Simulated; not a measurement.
BeAg6: results and run times by method

BeAg6 has 7 atoms, and is taken here with a charge of +1 and with spin multiplicity 2. A run at the RPA@PBE/def2-TZVP level (259 basis functions) needed 47 s, on 4 threads of an Arm Neoverse V1, building on an earlier run. Every run below took under a minute.

Neighbour distances: Ag–Ag 2.66 to 2.80 Å, Be–Ag 2.29 to 2.44 Å. Single points, run with an electronic-structure code. Settings: def2-TZVP (259 functions); unrestricted; no search from other starts; core potential; started from an earlier run. Each run used 4 threads of an Arm Neoverse V1.

Method     Energy (hartree)  Correlation energy (hartree)  Wall time  Notes
PBE-D4     −896.70841        –                             14 s       also forces
revPBE-D4  −897.01373        –                             14 s
r²SCAN-D4  −896.93581        –                             33 s
LC-ωPBE    −896.67705        –                             21 s
PBE0-D4    −896.57708        –                             24 s
MP2        −894.23365        −3.03063                      37 s       no frozen orbitals
RPA@PBE    −894.99176        −3.93571                      47 s       no frozen orbitals

No ratio to PBE-D4 is drawn for the higher levels, since the runs differ in settings.

The RPA@PBE run was launched with:
    dft run in.yaml --threads 4 --pin off --events-out ev --progress --plain --max-ram 4787MiB

Each time is the wall time of a single run on a host shared with other jobs, which makes it rough. The times of the program are those of a development build of December 2026. The results hold for the settings shown, and need not be converged.
